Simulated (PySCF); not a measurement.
# What PBE and PBE0 cost for C6H3O

C6H3O (SMILES [C-]#Cc1ccco1) has 10 atoms, and is taken here with a charge of −1 and with spin multiplicity 1. An NMR calculation at the PBE0/pcSseg-1 level (134 basis functions) needed 7.7 s in PySCF, on 1 thread of an AMD EPYC 9R14 (Zen 4). Every run below took under a minute.

Neighbour distances: C–O 1.36 to 1.38 Å, C–C 1.24 to 1.41 Å, C–H 1.08 Å. NMR calculations with field gradients, run with PySCF 2.14.0 (with in-house routines). Settings: density fitting. Hardware for each run: 1 thread of an AMD EPYC 9R14 (Zen 4).

| Method | Basis | Mean C shielding (ppm) | Mean H shielding (ppm) | HOMO–LUMO gap (eV) | Wall time | Notes |
| --- | --- | --- | --- | --- | --- | --- |
| PBE | Sadlej pVTZ (195 functions) | 59.5 | 25.51 | 2.42 | 47 s | also a triplet excitation |
| PBE0 | pcSseg-1 (134 functions) | 46.9 | 25.69 | 5.03 | 7.7 s |  |

No ratio is drawn from the two times, since the runs differ in settings.

Each time is the wall time of a single run on a host shared with other jobs, which makes it rough. The results hold for the settings shown, and need not be converged.
